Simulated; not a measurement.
LiSiH3Cl: results and run times by method

LiSiH3Cl has 6 atoms, and is taken here with a charge of +1 and with spin multiplicity 1. A run at the CCSD(T)/def2-TZVPPD level (172 basis functions) finished in 11 s, on 2 threads of an Intel Xeon Platinum 8488C (Sapphire Rapids). Every run below took under a minute.

Neighbour distances: Si–Cl 2.15 Å, Li–Cl 2.24 Å, Si–H 1.47 Å. Single points, run with an electronic-structure code. Each run used 2 threads of an Intel Xeon Platinum 8488C (Sapphire Rapids).

Method     Basis                        Energy (hartree)  Correlation energy (hartree)  HOMO–LUMO gap (eV)  Wall time  Notes
PBE-D4     def2-TZVPPD (172 functions)  −758.50527        –                             –                   1.3 s
revPBE-D4  def2-TZVPPD (172 functions)  −758.73551        –                             –                   1.3 s
B97M-V     def2-TZVPPD (172 functions)  −758.70595        –                             –                   3.9 s
r²SCAN-D4  def2-TZVPPD (172 functions)  −758.81235        –                             –                   2.0 s
B3LYP-D4   def2-TZVPPD (172 functions)  −758.92689        –                             –                   1.9 s
PBE0-D4    def2-TZVPPD (172 functions)  −758.58041        –                             8.33                1.8 s
ωB97M-V    def2-TZVPPD (172 functions)  −758.81431        –                             –                   4.5 s
B2PLYP     def2-TZVPPD (172 functions)  −758.61777        –                             –                   2.8 s      10 frozen orbitals
MP2        def2-QZVPPD (289 functions)  −757.92127        −0.37963                      –                   6.0 s      10 frozen orbitals
CCSD(T)    def2-TZVPPD (172 functions)  −757.92595        −0.40681                      –                   11 s       10 frozen orbitals

With matching settings and hardware, ωB97M-V/def2-TZVPPD took about 3.5 times as long as PBE-D4/def2-TZVPPD, B2PLYP/def2-TZVPPD about 2.1 times and CCSD(T)/def2-TZVPPD about 8.5 times. No ratio to PBE-D4/def2-TZVPPD is drawn for MP2/def2-QZVPPD, since the runs differ in settings.

The CCSD(T)/def2-TZVPPD run was launched with:
    dft run in.yaml --threads 2 --pin off --events-out ev --progress --plain --max-ram 5222MiB

Each time is the wall time of a single run on a host shared with other jobs, which makes it rough. The times of the program are those of a development build of December 2026. Unless noted, its times include a search for a lower state from other starts. Results belong to these settings; their convergence is not shown here.
